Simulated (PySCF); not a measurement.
# C5H10FPS: results and run times by method

C5H10FPS (SMILES CC1C(F)CP1(C)=S) has 18 atoms, and is taken here as neutral and with spin multiplicity 1. An NMR calculation at the PBE0/pcSseg-1 level (200 basis functions) finished in 57 s in PySCF, on 1 thread of an Arm Neoverse N1. Every run below took under a minute.

Neighbour distances include: P–S 1.93 Å, C–P 1.83 to 1.88 Å, C–F 1.38 Å, C–C 1.51 to 1.54 Å. NMR calculations with field gradients, computed with PySCF 2.14.0 (with in-house routines). Settings: pcSseg-1 (200 functions); density fitting. Each run used 1 thread of an Arm Neoverse N1.

| Method | Mean C shielding (ppm) | Mean H shielding (ppm) | HOMO–LUMO gap (eV) | Wall time | Notes |
| --- | --- | --- | --- | --- | --- |
| LDA | 132.5 | 28.83 | 5.21 | 32 s | continuum solvent, benzene |
| PBE0 | 140.0 | 29.45 | 7.13 | 57 s |  |

No ratio is drawn from the two times, since the runs differ in settings.

Times are wall-clock times, each measured once on a host shared with other jobs, which makes it rough. The results hold for the settings shown, and need not be converged.
